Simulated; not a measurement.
# Timings for C15H21LaO3S3: PBE, B2PLYP and more

C15H21LaO3S3 has 43 atoms, and is taken here with a charge of +1 and with spin multiplicity 2. A run at the B2PLYP/def2-TZVP level (835 basis functions) needed 40 s, on one NVIDIA H100 GPU and 2 threads of an AMD EPYC 7R13 (Zen 3), building on an earlier run.

Neighbour distances include: La–S 2.94 to 2.95 Å, La–O 2.37 Å, La–C 3.54 Å, C–S 1.71 Å. Single points, computed with an electronic-structure code. Settings: def2-TZVP (835 functions); unrestricted; no search from other starts; density fitting; core potential. Hardware for each run: one NVIDIA H100 GPU and 2 threads of an AMD EPYC 7R13 (Zen 3).

| Method | Energy (hartree) | Wall time | Notes |
| --- | --- | --- | --- |
| PBE-D4 | −2034.97429 | 23 s | started from an earlier run |
| PBE0-D4 | −2035.07782 | 31 s |  |
| B2PLYP | −2035.23254 | 40 s | 33 frozen orbitals; started from an earlier run |

No ratio to PBE-D4 is drawn for PBE0-D4 or B2PLYP, because of different settings or a start from an earlier run.

The B2PLYP run was launched with `dft run in.yaml --threads 2 --pin off --events-out ev --progress --plain --max-ram 32768MiB --backend cuda --devices 0, --max-vram 18GiB`.

Each time is the wall time of a single run on a shared host, where other jobs can slow it. Other jobs may have used the GPU too. The times of the program are those of a development build of December 2026. The results hold for the settings shown, and need not be converged.
